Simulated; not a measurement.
# CH5FMoN2O at 3 levels of theory: results, times and hardware

CH5FMoN2O has 11 atoms, and is taken here as neutral and with spin multiplicity 1. A run at the CCSD(T)/def2-SVP level (126 basis functions) finished in 90 s, on 2 threads of an AMD EPYC 7R43 (Zen 3). Every run below took under five minutes.

Neighbour distances include: Mo–F 1.86 Å, Mo–O 1.85 Å, Mo–N 1.85 to 1.90 Å, C–O 1.41 Å. Single points, run with an electronic-structure code. Settings: core potential. Each one ran with 2 threads of an AMD EPYC 7R43 (Zen 3).

| Method | Basis | Energy (hartree) | Correlation energy (hartree) | Wall time | Notes |
| --- | --- | --- | --- | --- | --- |
| MP2 | def2-TZVPP (281 functions) | −393.25360 | −1.64589 | 30 s | 5 frozen orbitals |
| CCSD(T) | def2-SVP (126 functions) | −392.50245 | −1.32376 | 90 s | 5 frozen orbitals |

No cost ratio is given, since the runs differ in settings. The T1 diagnostic reaches 0.049, so coupled cluster is less dependable here than usual.

Another geometry was used too. Neighbour distances include: Mo–F 1.95 Å, Mo–O 1.74 Å, Mo–N 1.83 to 1.89 Å, C–O 1.39 Å. Single point, computed with an electronic-structure code. Settings: def2-SVP (126 functions); no search from other starts; core potential. r²SCAN-D4 took 3.9 s on 2 threads of an AMD EPYC 7R43 (Zen 3). Result: energy −393.52232 hartree, HOMO–LUMO gap 2.41 eV.

The CCSD(T)/def2-SVP run was launched with `dft run input.yaml --threads 2 --pin off --max-ram 6090MiB --events-out events.jsonl --progress --plain --runs-dir runs`.

Each time is the wall time of a single run on a host shared with other jobs, which makes it rough. The program was a development build of December 2026, and later builds may differ in speed. Unless noted, its times include a search for a lower state from other starts. The results hold for the settings shown, and need not be converged.
